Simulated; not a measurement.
# How long does CCSD(T) take for CH6BGeN?

CH6BGeN has 10 atoms, and is taken here as neutral and with spin multiplicity 1. A run at the CCSD(T)/def2-TZVPP level (225 basis functions) finished in 2.2 min, on 4 threads of an Arm Neoverse V1.

Neighbour distances include: Ge–N 1.86 Å, C–N 1.27 Å, B–N 1.64 Å, B–C 1.56 Å. Single points, run with an electronic-structure code. Hardware for each run: 4 threads of an Arm Neoverse V1.

| Method | Basis | Energy (hartree) | Correlation energy (hartree) | HOMO–LUMO gap (eV) | Dipole (D) | Wall time | Notes |
| --- | --- | --- | --- | --- | --- | --- | --- |
| LDA | def2-TZVPP (225 functions) | −2194.01629 | – | 3.83 | – | 1.2 s |  |
| revPBE-D4 | def2-TZVPP (225 functions) | −2198.13317 | – | 4.11 | – | 2.1 s |  |
| B97M-V | def2-TZVPP (225 functions) | −2197.92535 | – | 4.70 | – | 9.5 s |  |
| r²SCAN-D4 | def2-TZVPP (225 functions) | −2198.22446 | – | 4.55 | 3.88 | 5.5 s | also forces |
| HSE06-D4 | def2-TZVPP (225 functions) | −2197.89069 | – | 5.70 | – | 3.2 s |  |
| PBE0-D4 | def2-TZVPP (225 functions) | −2197.89801 | – | 6.49 | – | 2.9 s |  |
| r²SCAN0-D4 | def2-TZVPP (225 functions) | −2198.19230 | – | 6.80 | – | 5.5 s |  |
| B2PLYP | def2-TZVPP (225 functions) | −2197.83076 | – | – | – | 5.5 s | 12 frozen orbitals |
| MP2 | def2-QZVPP (440 functions) | −2196.92380 | −1.02397 | – | – | 22 s | 12 frozen orbitals |
| RPA@PBE | def2-TZVPP (225 functions) | −2196.99996 | −1.20958 | – | – | 5.5 s | 12 frozen orbitals |
| CCSD(T) | def2-TZVPP (225 functions) | −2196.64626 | −0.79438 | – | – | 2.2 min | 12 frozen orbitals |

On like hardware and at like settings, B2PLYP/def2-TZVPP took about 4.6 times as long as LDA/def2-TZVPP, RPA@PBE/def2-TZVPP about 4.6 times and CCSD(T)/def2-TZVPP about 110 times. No ratio to LDA/def2-TZVPP is drawn for r²SCAN-D4/def2-TZVPP or MP2/def2-QZVPP, since the runs differ in settings.

The CCSD(T)/def2-TZVPP run was launched with `dft run in.yaml --threads 4 --pin off --events-out ev --progress --plain --max-ram 10444MiB`.

Times are wall-clock times, each measured once on a host shared with other jobs, which makes it rough. The times of the program are those of a development build of December 2026. Unless noted, its times include a search for a lower state from other starts. Results belong to these settings; their convergence is not shown here.
